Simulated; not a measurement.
Timings for B2NH5O: LDA, CCSD(T) and more

B2NH5O (SMILES BB(N)O) has 9 atoms, and is taken here as neutral and with spin multiplicity 1. A run at the CCSD(T)/def2-TZVPP level (194 basis functions) needed 35 s, on 2 threads of an Intel Xeon at 2.8 GHz. Every run below took under a minute.

Neighbour distances include: B–O 1.38 Å, B–N 1.40 Å, B–B 1.71 Å, O–H 0.96 Å. Single points, computed with an electronic-structure code. Hardware for each run: 2 threads of an Intel Xeon at 2.8 GHz.

Method     Basis                       Energy (hartree)  Correlation energy (hartree)  HOMO–LUMO gap (eV)  Dipole (D)  Wall time  Notes
LDA        def2-TZVPP (194 functions)  −181.22471        –                             3.19                –           1.0 s
revPBE-D4  def2-TZVPP (194 functions)  −182.76765        –                             3.37                –           1.6 s
B97M-V     def2-TZVPP (194 functions)  −182.80124        –                             3.88                –           6.0 s
r²SCAN-D4  def2-TZVPP (194 functions)  −182.70719        –                             3.92                0.60        3.2 s      also forces
HSE06-D4   def2-TZVPP (194 functions)  −182.58540        –                             4.89                –           2.4 s
PBE0-D4    def2-TZVPP (194 functions)  −182.59591        –                             5.68                –           2.0 s
ωB97X-V    def2-TZVPP (194 functions)  −182.75774        –                             10.33               –           5.0 s
B2PLYP     def2-TZVPP (194 functions)  −182.66815        –                             –                   –           3.7 s      4 frozen orbitals
MP2        def2-QZVPP (378 functions)  −182.43867        −0.69813                      –                   –           14 s       4 frozen orbitals
RPA@PBE    def2-TZVPP (194 functions)  −182.76505        −1.07383                      –                   –           3.9 s      4 frozen orbitals
CCSD(T)    def2-TZVPP (194 functions)  −182.43844        −0.70690                      –                   –           35 s       4 frozen orbitals

At the same numerical settings on the same kind of machine, B2PLYP/def2-TZVPP took about 3.7 times as long as LDA/def2-TZVPP, RPA@PBE/def2-TZVPP about 3.9 times and CCSD(T)/def2-TZVPP about 35 times. No ratio to LDA/def2-TZVPP is drawn for r²SCAN-D4/def2-TZVPP or MP2/def2-QZVPP, since the runs differ in settings.

The CCSD(T)/def2-TZVPP run was launched with:
    dft run in.yaml --threads 2 --pin off --events-out ev --progress --plain --max-ram 4352MiB

Times are wall-clock times, each measured once on a host shared with other jobs, which makes it rough. The program was a development build of December 2026, and later builds may differ in speed. Unless noted, its times include a search for a lower state from other starts. The results hold for the settings shown, and need not be converged.
